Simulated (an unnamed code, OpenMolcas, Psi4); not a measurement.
# Timings for CH3In: PBE, CCSD(T) and more

CH3In has 5 atoms, and is taken here with a charge of −1 and with spin multiplicity 2. A run at the CCSD(T)/def2-TZVPP level (123 basis functions) finished in 86 s in the unnamed code, on 1 thread of an Intel Xeon Platinum 8259CL (Cascade Lake).

Neighbour distances: In–C 2.33 Å, C–H 1.11 Å. Single points, computed with the unnamed code. Settings: def2-TZVPP (123 functions); unrestricted; core potential. Hardware for each run: 1 thread of an Intel Xeon Platinum 8259CL (Cascade Lake).

| Method | Energy (hartree) | Correlation energy (hartree) | Wall time | Notes |
| --- | --- | --- | --- | --- |
| PBE | −229.99608 | – | 19 s |  |
| SVWN5 | −229.35348 | – | 16 s |  |
| r²SCAN | −230.09562 | – | 51 s |  |
| HF | −228.81631 | – | 14 s |  |
| B3LYP | −230.12931 | – | 17 s |  |
| PBE0-D4 | −230.00240 | – | 32 s |  |
| ωB97M-V | −229.96608 | – | 66 s |  |
| B2PLYP | −229.79609 | – | 47 s | 5 frozen orbitals |
| MP2 | −229.28004 | −0.46372 | 23 s | 5 frozen orbitals |
| RPA@PBE | −229.50596 | −0.71664 | 58 s | 5 frozen orbitals |
| CCSD(T) | −229.30841 | −0.49208 | 86 s | 5 frozen orbitals |

No ratio to PBE is drawn for the higher levels, because of different settings or searches for a lower state. MP2 gives 94 % of the correlation energy of CCSD(T).

Another geometry was used too. Neighbour distances: In–C 2.24 Å, C–H 1.10 Å. Single points, run with Psi4 1.11. Settings: def2-SVPD (76 functions); unrestricted; core potential. Each one ran with 1 thread of an Intel Xeon at 2.5 GHz (Skylake/Cascade Lake).

| Method | Energy (hartree) | Correlation energy (hartree) | Notes |
| --- | --- | --- | --- |
| PBE | −229.94035 | – | also forces |
| PBE0 | −229.94696 | – | also forces |
| B2PLYP | −229.67225 | – | 5 frozen orbitals; density fitting for correlation |
| MP2 | −229.00553 | −0.23967 | 5 frozen orbitals |
| MP3 | −229.02928 | −0.26342 | 5 frozen orbitals |
| CCSD(T) | −229.04577 | −0.27988 | 5 frozen orbitals |

No ratio to PBE is drawn for the higher levels, since the runs differ in settings. The highest filled level lies above zero in at least one run, where the extra charge is then held only by the finite basis. A busy host probably lengthened the run of CCSD(T).

The geometry is the same as just above. Single points, run with OpenMolcas 26.06. Settings: def2-SVPD (76 functions); core potential. Each one ran with 1 thread of an AMD EPYC 7R43 (Zen 3).

| Method | Energy (hartree) | Notes |
| --- | --- | --- |
| PBE | −229.94035 | unrestricted |
| M06-L | −230.12765 | unrestricted |
| HF | −228.76586 | unrestricted |
| B3LYP | −230.07264 | unrestricted |
| CCSD(T) | −229.04577 | 5 frozen orbitals; restricted open-shell |

The highest filled level lies above zero in at least one run, where the extra charge is then held only by the finite basis.

The CCSD(T)/def2-TZVPP run was launched with `dft run job.yaml --threads 1 --pin off --max-ram 3480MiB --events-out events.jsonl --progress --plain --runs-dir runs`.

Times are wall-clock times, each measured once on a shared host, where other jobs can slow it. The unnamed code was a development build of December 2026, and later builds may differ in speed. Unless noted, its times include a search for a lower state from other starts. The results hold for the settings shown, and need not be converged.
